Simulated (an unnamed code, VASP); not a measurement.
# The cost of calculations on Si12O22F

The system is a supercell of composition Si12O22F with a charge of −1 per cell. A relaxation of the atoms at the r²SCAN level (35 atoms, 2×2×1 k mesh) took 6.0 min in the unnamed code, on 4 threads of an Arm Neoverse V1.

Starting cell: 35 atoms, edges of 7.361, 7.361 and 9.926 Å, angles of 70.3°, 70.3° and 71.5°, 13.25 Å³ per atom. Relaxation of the atoms, computed with the unnamed code. Settings: plane waves to 500 eV with PAW (an earlier set); a 2×2×1 k mesh; no spin polarisation. r²SCAN took 6.0 min on 4 threads of an Arm Neoverse V1. Result: gap 2.27 eV.

Another structure of this composition: 35 atoms, edges of 8.631 Å, angles of 92.7°, 18.31 Å³ per atom. Single point with forces, stress and fields on a grid, run with VASP 6.6.1. Settings: plane waves to 520 eV with PAW (F, O, Si); a 1×1×1 k mesh; no spin polarisation; PBE. Result: largest force 0.108 eV/Å.

The r²SCAN run was launched with `dft run input.yaml --threads 4 --pin off --max-ram 10240MiB --backend cpu --events-out ev --progress --plain --runs-dir out`.

Times are wall-clock times, each measured once on a host shared with other jobs, which makes it rough. The unnamed code was a development build of December 2026, and later builds may differ in speed. Gaps lie between the cell's highest filled and lowest empty level on the k mesh. The 1×1×1 mesh is coarse, and a denser one would cost more. Results belong to these settings; their convergence is not shown here.
